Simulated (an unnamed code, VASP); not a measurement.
# BaPd at 3 levels of theory: results, times and hardware

The system is a crystal of composition BaPd.

Starting cell: 4 atoms, space group P6_3/mmc, edges of 5.156, 5.156 and 5.508 Å, angles of 90°, 90° and 120°, 31.71 Å³ per atom. Relaxations of cell and atoms, run with the unnamed code. Settings: a 12×12×8 k mesh; no spin polarisation.

| Method | Basis | Relaxed volume (Å³/atom) | Gap (eV) | Wall time | Hardware |
| --- | --- | --- | --- | --- | --- |
| PBE | PAW, 420 eV | 31.79 | none | 72 s | 1 thread, Arm Neoverse V2 |
| r²SCAN | PAW, 500 eV | 31.13 | none | 4.3 min | 1 thread, Arm Neoverse V1 |

No ratio is drawn from the two times, since the runs differ in hardware and settings.

Another cell: 4 atoms, space group P6_3/mmc, edges of 4.976, 4.976 and 5.333 Å, angles of 90°, 90° and 60°, 28.59 Å³ per atom. Single point with forces and stress, computed with VASP 6.6.1. Settings: plane waves to 400 eV with PAW (Ba_sv, Pd); a 3×3×2 k mesh; no spin polarisation; HSE06. Result: no gap, pressure 5.4 GPa.

Each step of the HSE06 run was launched with `mpirun -np 1 vasp_std > vasp.out`.

Times are wall-clock times, each measured once on a host shared with other jobs, which makes it rough. The unnamed code was a development build of December 2026, and later builds may differ in speed. The 3×3×2 mesh is coarse, and a denser one would cost more. The results hold for the settings shown, and need not be converged.
